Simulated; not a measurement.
# The cost of calculations on C3H2LiNa

C3H2LiNa has 7 atoms, and is taken here as neutral and with spin multiplicity 1. A run at the CCSD(T)/def2-TZVP level (151 basis functions) needed 54 s, on 2 threads of an Intel Xeon at 2.5 GHz (Skylake/Cascade Lake). Every run below took under a minute.

Neighbour distances: Na–C 2.28 to 2.57 Å, C–C 1.26 to 1.41 Å, Li–C 1.87 Å, C–H 1.09 Å. Single points, computed with an electronic-structure code. Each one ran with 2 threads of an Intel Xeon at 2.5 GHz (Skylake/Cascade Lake).

| Method | Basis | Energy (hartree) | Correlation energy (hartree) | HOMO–LUMO gap (eV) | Dipole (D) | Wall time | Notes |
| --- | --- | --- | --- | --- | --- | --- | --- |
| PBE0 | def2-TZVPD (181 functions) | −285.02844 | – | 2.30 | 7.55 | 11 s | also forces |
| CCSD(T) | def2-TZVP (151 functions) | −284.76232 | −0.73915 | – | – | 54 s | 4 frozen orbitals |

No ratio is drawn from the two times, since the runs differ in settings.

Another geometry was used too. Neighbour distances: Na–C 2.32 to 2.89 Å, C–C 1.24 to 1.43 Å, Li–C 1.82 Å, C–H 1.09 Å. Single point, run with an electronic-structure code. Settings: def2-SVP (76 functions); no search from other starts. r²SCAN-D4 took 2.2 s on 2 threads of an Intel Xeon at 2.5 GHz (Skylake/Cascade Lake). Result: energy −284.98861 hartree.

The CCSD(T)/def2-TZVP run was launched with `dft run input.yaml --threads 2 --pin off --max-ram 4350MiB --events-out events.jsonl --progress --plain --runs-dir runs`.

Each time is the wall time of a single run on a host shared with other jobs, which makes it rough. The times of the program are those of a development build of December 2026. Unless noted, its times include a search for a lower state from other starts. Results belong to these settings; their convergence is not shown here.
